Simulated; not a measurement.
C4H8Si at 12 levels of theory: results, times and hardware

C4H8Si (SMILES C#CC(C)[SiH3]) has 13 atoms, and is taken here as neutral and with spin multiplicity 1. A run at the CCSD(T)/def2-TZVPP level (278 basis functions) took 3.6 min, on 4 threads of an Arm Neoverse V1. Every run below took under five minutes.

Neighbour distances: Si–C 1.90 Å, C–C 1.20 to 1.53 Å, Si–H 1.48 to 1.49 Å, C–H 1.06 to 1.10 Å. Single points, run with an electronic-structure code. Each one ran with 4 threads of an Arm Neoverse V1.

Method     Basis                       Energy (hartree)  Correlation energy (hartree)  HOMO–LUMO gap (eV)  Dipole (D)  Wall time  Notes
LDA        def2-TZVPP (278 functions)  −444.06470        –                             5.75                –           1.7 s
BLYP-D4    def2-TZVPP (278 functions)  −446.66069        –                             5.78                –           2.7 s
B97M-V     def2-TZVPP (278 functions)  −446.65437        –                             6.23                –           12 s
r²SCAN-D4  def2-TZVPP (278 functions)  −446.59761        –                             6.43                0.80        6.5 s      also forces
HF         def2-TZVP (209 functions)   −445.66093        –                             –                   –           1.1 s      scalar-relativistic
HSE06-D4   def2-TZVPP (278 functions)  −446.39245        –                             7.05                –           3.8 s
PBE0-D4    def2-TZVPP (278 functions)  −446.40957        –                             7.82                –           3.7 s
ωB97X-V    def2-TZVPP (278 functions)  −446.63252        –                             12.06               –           9.5 s
PBE-QIDH   def2-TZVPP (278 functions)  −446.29414        –                             –                   –           7.5 s      9 frozen orbitals
MP2        def2-QZVPP (538 functions)  −445.90899        −0.82970                      –                   –           32 s       9 frozen orbitals
RPA@PBE    def2-TZVPP (278 functions)  −446.33930        −1.32859                      –                   –           7.0 s      9 frozen orbitals
CCSD(T)    def2-TZVPP (278 functions)  −445.92860        −0.86521                      –                   –           3.6 min    9 frozen orbitals

At the same numerical settings on the same kind of machine, PBE-QIDH/def2-TZVPP took about 4.4 times as long as LDA/def2-TZVPP, RPA@PBE/def2-TZVPP about 4.1 times and CCSD(T)/def2-TZVPP about 130 times. No ratio to LDA/def2-TZVPP is drawn for r²SCAN-D4/def2-TZVPP or MP2/def2-QZVPP, since the runs differ in settings.

The CCSD(T)/def2-TZVPP run was launched with:
    dft run in.yaml --threads 4 --pin off --events-out ev --progress --plain --max-ram 10444MiB

Times are wall-clock times, each measured once on a shared host, where other jobs can slow it. The program was a development build of December 2026, and later builds may differ in speed. Unless noted, its times include a search for a lower state from other starts. The results hold for the settings shown, and need not be converged.
